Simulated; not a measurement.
# CdS3 at 2 levels of theory: results, times and hardware

The system is a crystal of composition CdS3. A run at the r²SCAN level (8 atoms, 6×8×8 k mesh) needed 54 s, on 1 thread of an Intel Xeon 6975P-C (Granite Rapids). Every run below took under a minute.

Starting cell: 8 atoms, space group Aea2, edges of 7.120, 5.035 and 5.035 Å, angles of 90°, 22.56 Å³ per atom. Relaxation of cell and atoms, computed with an electronic-structure code. Settings: plane waves to 420 eV with PAW; a 3×3×3 k mesh; no spin polarisation. PBE took 37 s on 1 thread of an Intel Xeon 6975P-C (Granite Rapids). Result: relaxed volume 23.58 Å³/atom, gap 0.49 eV.

Another cell: 8 atoms, space group Aea2, edges of 7.547, 4.894 and 4.894 Å, angles of 91.8°, 90° and 90°, 22.59 Å³ per atom. Single point with forces and stress, computed with an electronic-structure code. Settings: plane waves to 500 eV with PAW; a 6×8×8 k mesh; no spin polarisation. r²SCAN took 54 s on 1 thread of an Intel Xeon 6975P-C (Granite Rapids). Result: gap 0.44 eV, pressure −1.7 GPa, largest force 0.217 eV/Å.

The r²SCAN run was launched with `dft run input.yaml --threads 1 --pin off --max-ram 2560MiB --backend cpu --events-out ev --progress --plain --runs-dir out`.

Times are wall-clock times, each measured once on a shared host, where other jobs can slow it. The program was a development build of December 2026, and later builds may differ in speed. Gaps are read on the k mesh, which can miss the band edges. Results belong to these settings; their convergence is not shown here.
